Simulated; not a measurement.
# GaAlPH at 11 levels of theory: results, times and hardware

GaAlPH has 4 atoms, and is taken here as neutral and with spin multiplicity 3, which need not be its ground state. A run at the CCSDT(Q)/cc-pVTZ level (125 basis functions) finished in 33 s, on one NVIDIA H100 GPU and 2 threads of an AMD EPYC 7R13 (Zen 3). Every run below took under a minute.

Neighbour distances: Ga–P 2.16 Å, Ga–Al 2.71 Å, P–H 1.44 Å. Single points, run with an electronic-structure code. Settings: cc-pVTZ (125 functions).

| Method | Energy (hartree) | Correlation energy (hartree) | Dipole (D) | Wall time | Hardware | Notes |
| --- | --- | --- | --- | --- | --- | --- |
| PBE | −2508.63745 | – | – | 8.5 s | 1 × NVIDIA H100 + 2 threads, AMD EPYC 7R13 (Zen 3) | unrestricted |
| B97M-V | −2508.70080 | – | – | 9.5 s | 1 × NVIDIA H100 + 2 threads, AMD EPYC 7R13 (Zen 3) | unrestricted |
| r²SCAN | −2509.15250 | – | 3.43 | 9.5 s | 1 × NVIDIA H100 + 2 threads, AMD EPYC 7R13 (Zen 3) | unrestricted; also forces |
| HF | −2506.47989 | – | – | 55 s | 1 thread, AMD EPYC 7R13 (Zen 3) | unrestricted |
| B3LYP | −2509.30491 | – | – | 7.0 s | 1 × NVIDIA H100 + 2 threads, AMD EPYC 7R13 (Zen 3) | unrestricted |
| PBE0 | −2508.72062 | – | 3.47 | 8.0 s | 1 × NVIDIA H100 + 2 threads, AMD EPYC 7R13 (Zen 3) | unrestricted; also forces |
| ωB97M-V | −2509.06588 | – | 3.83 | 11 s | 1 × NVIDIA H100 + 2 threads, AMD EPYC 7R13 (Zen 3) | unrestricted; also forces |
| B2PLYP | −2508.55843 | – | – | 9.5 s | 1 × NVIDIA H100 + 2 threads, AMD EPYC 7R13 (Zen 3) | 24 frozen orbitals; unrestricted |
| RPA@PBE | −2506.92497 | −0.49663 | – | 3.0 s | 1 × NVIDIA H100 + 2 threads, AMD EPYC 7R13 (Zen 3) | 24 frozen orbitals; unrestricted |
| BCCD(T) | −2506.78000 | −0.30891 | – | 16 s | 1 × NVIDIA H100 + 2 threads, AMD EPYC 7R13 (Zen 3) | 24 frozen orbitals; restricted open-shell |
| CCSDT(Q) | −2506.78420 | −0.30683 | – | 33 s | 1 × NVIDIA H100 + 2 threads, AMD EPYC 7R13 (Zen 3) | 24 frozen orbitals; unrestricted |

No ratio to PBE is drawn for the higher levels, because of different settings or searches for a lower state. Some correlated runs don't start from the lowest Hartree–Fock determinant. ⟨S²⟩ of the unrestricted determinant reaches 2.25, against 2.00 for a pure spin state. The T1 diagnostic reaches 0.069, so coupled cluster is less dependable here than usual.

The CCSDT(Q) run was launched with `dft run in.yaml --threads 2 --pin off --events-out ev --progress --plain --max-ram 16896MiB --backend cuda --devices 0, --max-vram 18GiB`.

Each time is the wall time of a single run on a shared host, where other jobs can slow it. Other jobs may have used the GPU too. The program was a development build of December 2026, and later builds may differ in speed. Unless noted, its times include a search for a lower state from other starts. Results belong to these settings; their convergence is not shown here.
